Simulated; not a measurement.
# The cost of calculations on C3H3Cl

C3H3Cl has 7 atoms, and is taken here as neutral and with spin multiplicity 1. A run at the CCSD(T)/def2-TZVPP level (177 basis functions) needed 32 s, on 2 threads of an Arm Neoverse V2. Every run below took under a minute.

Neighbour distances: C–Cl 2.18 Å, C–C 1.34 to 1.43 Å, Cl–H 1.28 to 1.44 Å, C–H 1.08 Å. Single points, run with an electronic-structure code. Settings: def2-TZVPP (177 functions). Each run used 2 threads of an Arm Neoverse V2.

| Method | Energy (hartree) | Correlation energy (hartree) | HOMO–LUMO gap (eV) | Wall time | Notes |
| --- | --- | --- | --- | --- | --- |
| PBE-D4 | −575.72378 | – | – | 1.4 s |  |
| r²SCAN-D4 | −575.95066 | – | – | 3.1 s |  |
| B3LYP-D4 | −576.07581 | – | – | 2.1 s |  |
| PBE0-D4 | −575.75688 | – | 4.36 | 2.0 s |  |
| ωB97M-V | −575.97104 | – | – | 7.0 s |  |
| CCSD(T) | −575.29279 | −0.74136 | – | 32 s | 8 frozen orbitals |

At the same numerical settings on the same kind of machine, r²SCAN-D4 took about 2.2 times as long as PBE-D4, ωB97M-V about 5.0 times and CCSD(T) about 23 times.

The CCSD(T) run was launched with `dft run in.yaml --threads 2 --pin off --events-out ev --progress --plain --max-ram 4352MiB`.

Each time is the wall time of a single run on a host shared with other jobs, which makes it rough. The times of the program are those of a development build of December 2026. Unless noted, its times include a search for a lower state from other starts. Results belong to these settings; their convergence is not shown here.
